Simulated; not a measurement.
K2Br3 at 8 levels of theory: results, times and hardware

K2Br3 has 5 atoms, and is taken here as neutral and with spin multiplicity 2. A run at the RPA@PBE/def2-TZVP level (210 basis functions) needed 6.5 s, on 4 threads of an Intel Xeon 6975P-C (Granite Rapids), building on an earlier run. Every run below took under a minute.

Neighbour distances: Br–Br 2.97 Å, K–Br 3.04 to 3.26 Å, K–K 3.99 Å. Single points, run with an electronic-structure code. Settings: def2-TZVP (210 functions); unrestricted; no search from other starts; started from an earlier run. Each one ran with 4 threads of an Intel Xeon 6975P-C (Granite Rapids).

Method      Energy (hartree)  Correlation energy (hartree)  Dipole (D)  Wall time  Notes
PBE-D4      −8920.94842       –                             0.78        3.8 s      also forces
r²SCAN-D4   −8922.43323       –                             –           7.0 s
PBE0-D4     −8921.31276       –                             –           6.5 s
r²SCAN0-D4  −8922.43261       –                             –           10 s
r²SCANh-D4  −8922.43252       –                             –           9.5 s
B2PLYP      −8921.09393       –                             –           8.5 s      37 frozen orbitals
MP2         −8916.94860       −1.15535                      –           8.5 s      37 frozen orbitals
RPA@PBE     −8917.46970       −1.73129                      –           6.5 s      37 frozen orbitals

No ratio to PBE-D4 is drawn for the higher levels, since the runs differ in settings.

The RPA@PBE run was launched with:
    dft run in.yaml --threads 4 --pin off --events-out ev --progress --plain --max-ram 4787MiB

Each time is the wall time of a single run on a shared host, where other jobs can slow it. The times of the program are those of a development build of December 2026. Results belong to these settings; their convergence is not shown here.
